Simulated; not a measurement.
The cost of calculations on YC2

The system is a crystal of composition YC2. A relaxation of cell and atoms at the r²SCAN level (6 atoms, 6×6×2 k mesh) took 99 s, on 1 thread of a virtual AMD Turin (Zen 5). Every run below took under five minutes.

Starting cell: 6 atoms, space group P6_3/mmc, edges of 2.886, 2.886 and 11.227 Å, angles of 90°, 90° and 120°, 13.50 Å³ per atom. Relaxations of cell and atoms, computed with an electronic-structure code. Settings: a 6×6×2 k mesh; no spin polarisation.

Method  Basis        Relaxed volume (Å³/atom)  Gap (eV)  Wall time  Hardware
PBE     PAW, 420 eV  10.66                     none      43 s       1 thread, Arm Neoverse V2
r²SCAN  PAW, 500 eV  16.77                     none      99 s       1 thread, virtual AMD Turin (Zen 5)

No cost ratio is given, since the runs differ in hardware and settings.

The r²SCAN run was launched with:
    dft run input.yaml --threads 1 --pin off --max-ram 3072MiB --backend cpu --events-out ev --progress --plain --runs-dir out

Each time is the wall time of a single run on a host shared with other jobs, which makes it rough. The program was a development build of December 2026, and later builds may differ in speed. Results belong to these settings; their convergence is not shown here.
